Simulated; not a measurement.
# Timings for CHAuOS: PBE, CCSD(T) and more

CHAuOS has 5 atoms, and is taken here as neutral and with spin multiplicity 1. A run at the CCSD(T)/def2-TZVPP level (174 basis functions) took 57 s, on 4 threads of an Arm Neoverse V2, building on an earlier run. Every run below took under a minute.

Neighbour distances: Au–S 2.27 Å, Au–C 1.91 Å, C–O 1.15 Å, S–H 1.36 Å. Single points, computed with an electronic-structure code. Settings: no search from other starts; core potential; started from an earlier run. Each run used 4 threads of an Arm Neoverse V2.

| Method | Basis | Energy (hartree) | Correlation energy (hartree) | HOMO–LUMO gap (eV) | Dipole (D) | Wall time | Notes |
| --- | --- | --- | --- | --- | --- | --- | --- |
| PBE-D4 | def2-TZVP (145 functions) | −647.73716 | – | 2.60 | 2.42 | 1.1 s | also forces |
| revPBE-D4 | def2-TZVP (145 functions) | −647.97766 | – | 2.62 | – | 0.95 s |  |
| B97M-V | def2-TZVP (145 functions) | −647.83806 | – | 2.99 | – | 4.1 s |  |
| r²SCAN-D4 | def2-TZVP (145 functions) | −647.95814 | – | 2.94 | – | 2.4 s |  |
| PBE0-D4 | def2-TZVP (145 functions) | −647.70965 | – | 4.44 | – | 1.2 s |  |
| r²SCAN0-D4 | def2-TZVP (145 functions) | −647.86562 | – | 4.68 | – | 2.6 s |  |
| ωB97M-V | def2-TZVP (145 functions) | −647.83573 | – | 8.41 | – | 4.7 s |  |
| MP2 | def2-TZVP (145 functions) | −646.74658 | −1.00440 | – | – | 0.95 s | 7 frozen orbitals |
| RPA@PBE | def2-TZVP (145 functions) | −647.10106 | −1.42586 | – | – | 2.3 s | 7 frozen orbitals |
| CCSD(T) | def2-TZVPP (174 functions) | −646.95264 | −1.20862 | – | – | 57 s | 7 frozen orbitals |

No ratio to PBE-D4/def2-TZVP is drawn for the higher levels, since the runs differ in settings.

The CCSD(T)/def2-TZVPP run was launched with `dft run in.yaml --threads 4 --pin off --events-out ev --progress --plain --max-ram 3916MiB`.

Times are wall-clock times, each measured once on a shared host, where other jobs can slow it. The program was a development build of December 2026, and later builds may differ in speed. The results hold for the settings shown, and need not be converged.
